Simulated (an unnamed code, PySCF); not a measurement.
# C3H7FO: results and run times by method

C3H7FO (SMILES COC(C)F) has 12 atoms, and is taken here as neutral and with spin multiplicity 1. A run at the CCSD(T)/cc-pVDZ level (105 basis functions) took 64 s in the unnamed code, on 1 thread of an Arm Neoverse V2.

Neighbour distances: C–F 1.39 Å, C–O 1.37 to 1.41 Å, C–C 1.50 Å, C–H 1.09 to 1.10 Å. Single points, computed with the unnamed code. Settings: cc-pVDZ (105 functions). Each run used 1 thread of an Arm Neoverse V2.

| Method | Energy (hartree) | Correlation energy (hartree) | HOMO–LUMO gap (eV) | Wall time | Notes |
| --- | --- | --- | --- | --- | --- |
| PBE | −293.25800 | – | 7.59 | 8.7 s |  |
| revPBE | −293.50373 | – | 7.65 | 9.6 s |  |
| r²SCAN | −293.45101 | – | 8.63 | 17 s |  |
| HF | −291.99232 | – | 17.47 | 4.5 s |  |
| B3LYP | −293.60291 | – | 9.53 | 11 s |  |
| BHLYP | −293.45294 | – | 12.53 | 12 s |  |
| PBE0 | −293.28511 | – | 10.19 | 11 s |  |
| MP2 | −292.78811 | −0.79579 | – | 5.1 s | 5 frozen orbitals |
| CCSD(T) | −292.85791 | −0.86560 | – | 64 s | 5 frozen orbitals |

With matching settings and hardware, r²SCAN took about 2.0 times as long as PBE, and PBE0 about 1.2 times. No ratio to PBE is drawn for MP2 or CCSD(T), since the runs differ in settings. MP2 gives 92 % of the correlation energy of CCSD(T).

The geometry is the same as above. Single points with forces, computed with PySCF 2.14.0. Hardware for each run: 1 thread of an Intel Xeon at 2.7 GHz.

| Method | Basis | Energy (hartree) | HOMO–LUMO gap (eV) | Dipole (D) |
| --- | --- | --- | --- | --- |
| BLYP | 6-31+G* (104 functions) | −293.50575 | 6.55 | 1.61 |
| r²SCAN | pcseg-1 (105 functions) | −293.37434 | 8.50 | 1.61 |
| HF | 6-311G** (132 functions) | −292.05332 | 16.74 | 1.81 |
| PBE0 | 6-311G** (132 functions) | −293.35138 | 9.82 | 1.55 |

The CCSD(T)/cc-pVDZ run was launched with `dft run in.yaml --threads 1 --pin off --max-ram 2610MiB --events-out events.jsonl --progress --plain --runs-dir runs`.

Each time is the wall time of a single run on a shared host, where other jobs can slow it. The times of the unnamed code are those of a development build of December 2026. Unless noted, its times include a search for a lower state from other starts. Results belong to these settings; their convergence is not shown here.
